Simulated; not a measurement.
# How long does CCSD(T) take for Sn3N3H3Cl6?

Sn3N3H3Cl6 has 15 atoms, and is taken here as neutral and with spin multiplicity 1. A run at the CCSD(T)/def2-SVP level (243 basis functions) took 9.5 s, on one NVIDIA H100 GPU and 2 threads of an AMD EPYC 7R13 (Zen 3), building on an earlier run. Every run below took under ten seconds.

Neighbour distances: Sn–Cl 2.35 to 2.37 Å, Sn–N 2.05 Å, N–H 1.03 Å. Single points, run with an electronic-structure code. Settings: no search from other starts.

| Method | Basis | Energy (hartree) | Correlation energy (hartree) | HOMO–LUMO gap (eV) | Dipole (D) | Wall time | Hardware | Notes |
| --- | --- | --- | --- | --- | --- | --- | --- | --- |
| PBE-D4 | def2-TZVP (483 functions) | −3569.38267 | – | 2.95 | 0.64 | 5.5 s | 1 × NVIDIA H100 + 2 threads, AMD EPYC 7R13 (Zen 3) | density fitting; core potential; started from an earlier run; also forces |
| r²SCAN-D4 | def2-TZVP (483 functions) | −3570.66657 | – | 3.43 | 0.63 | 6.5 s | 1 × NVIDIA H100 + 2 threads, AMD EPYC 7R13 (Zen 3) | density fitting; core potential; started from an earlier run; also forces |
| HF | STO-3G (153 functions) | −20780.96972 | – | 13.92 | – | 9.6 s | 2 threads, AMD EPYC 7R13 (Zen 3) |  |
| HSE06-D4 | def2-TZVP (483 functions) | −3569.56322 | – | 4.43 | – | 4.7 s | 1 × NVIDIA H100 + 2 threads, AMD EPYC 7R13 (Zen 3) | density fitting; core potential; started from an earlier run |
| PBE0-D4 | def2-TZVP (483 functions) | −3569.62170 | – | 5.20 | – | 4.6 s | 1 × NVIDIA H100 + 2 threads, AMD EPYC 7R13 (Zen 3) | density fitting; core potential; started from an earlier run |
| ωB97M-V | def2-TZVP (483 functions) | −3570.36062 | – | 9.41 | – | 9.5 s | 1 × NVIDIA H100 + 2 threads, AMD EPYC 7R13 (Zen 3) | density fitting; core potential; started from an earlier run |
| PBE-QIDH | def2-TZVP (483 functions) | −3568.48238 | – | – | – | 5.0 s | 1 × NVIDIA H100 + 2 threads, AMD EPYC 7R13 (Zen 3) | 45 frozen orbitals; density fitting; core potential; started from an earlier run |
| MP2 | def2-TZVP (483 functions) | −3565.31098 | −2.66795 | – | – | 5.5 s | 1 × NVIDIA H100 + 2 threads, AMD EPYC 7R13 (Zen 3) | 45 frozen orbitals; core potential; started from an earlier run |
| RPA@PBE | def2-TZVP (483 functions) | −3566.49916 | −4.04430 | – | – | 7.0 s | 1 × NVIDIA H100 + 2 threads, AMD EPYC 7R13 (Zen 3) | 45 frozen orbitals; core potential; started from an earlier run |
| CCSD(T) | def2-SVP (243 functions) | −3563.20094 | −1.74559 | – | – | 9.5 s | 1 × NVIDIA H100 + 2 threads, AMD EPYC 7R13 (Zen 3) | 45 frozen orbitals; core potential; started from an earlier run |

No ratio to PBE-D4/def2-TZVP is drawn for the higher levels, because of different settings or a start from an earlier run.

The CCSD(T)/def2-SVP run was launched with `dft run in.yaml --threads 2 --pin off --events-out ev --progress --plain --max-ram 22528MiB --backend cuda --devices 0, --max-vram 18GiB`.

Times are wall-clock times, each measured once on a shared host, where other jobs can slow it. Other jobs may have used the GPU too. The times of the program are those of a development build of December 2026. The results hold for the settings shown, and need not be converged.
